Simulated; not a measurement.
# What PBE and r²SCAN cost for NaMoF6

The system is a crystal of composition NaMoF6. A relaxation of cell and atoms at the r²SCAN level (8 atoms, 10×10×10 k mesh) needed 9.3 min, on 1 thread of an Intel Xeon 6975P-C (Granite Rapids). Every run below took under ten minutes.

Starting cell: 8 atoms, space group Fm-3m, edges of 5.970 Å, angles of 120°, 120° and 90°, 18.81 Å³ per atom. Relaxations of cell and atoms, run with an electronic-structure code. Further output: populations. Settings: a 10×10×10 k mesh; spin-polarised.
- PBE (plane waves to 420 eV with PAW): 3.7 min on 1 thread of an Arm Neoverse V2; relaxed volume 18.86 Å³/atom, no gap, net moment 1.00 μB
- r²SCAN (plane waves to 500 eV with PAW): 9.3 min on 1 thread of an Intel Xeon 6975P-C (Granite Rapids); relaxed volume 17.97 Å³/atom, gap 0.41 eV, net moment 1.00 μB

No ratio is drawn from the two times, since the runs differ in hardware and settings.

The r²SCAN run was launched with `dft run input.yaml --threads 1 --pin off --max-ram 2560MiB --backend cpu --events-out ev --progress --plain --runs-dir out`.

Each time is the wall time of a single run on a shared host, where other jobs can slow it. The program was a development build of December 2026, and later builds may differ in speed. With spin, its times can include a search for a lower state. Gaps are read on the k mesh, which can miss the band edges. Some runs may not have reached the lowest state. Results belong to these settings; their convergence is not shown here.
